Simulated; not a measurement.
# Timings for CH2PZn: HF and r²SCAN

CH2PZn has 5 atoms, and is taken here as neutral and with spin multiplicity 2. A run at the r²SCAN-D4/def2-SVP level (73 basis functions) took 3.9 s, on 1 thread of an Arm Neoverse V2.

Neighbour distances include: Zn–P 2.82 Å, Zn–C 2.14 Å, C–P 1.66 Å, P–H 1.41 Å. Single points, computed with an electronic-structure code. Settings: unrestricted. Each one ran with 1 thread of an Arm Neoverse V2.

| Method | Basis | Energy (hartree) | Wall time | Notes |
| --- | --- | --- | --- | --- |
| r²SCAN-D4 | def2-SVP (73 functions) | −2159.49949 | 3.9 s | no search from other starts |
| HF | STO-3G (34 functions) | −2132.85836 | 12 s |  |

No ratio is drawn from the two times, since the runs differ in settings. ⟨S²⟩ of the unrestricted determinant reaches 2.29, against 0.75 for a pure spin state.

The r²SCAN-D4/def2-SVP run was launched with `dft run input.yaml --threads 1 --pin off --max-ram 2610MiB --events-out events.jsonl --progress --plain --runs-dir runs`.

Times are wall-clock times, each measured once on a shared host, where other jobs can slow it. The times of the program are those of a development build of December 2026. Unless noted, its times include a search for a lower state from other starts. The results hold for the settings shown, and need not be converged.
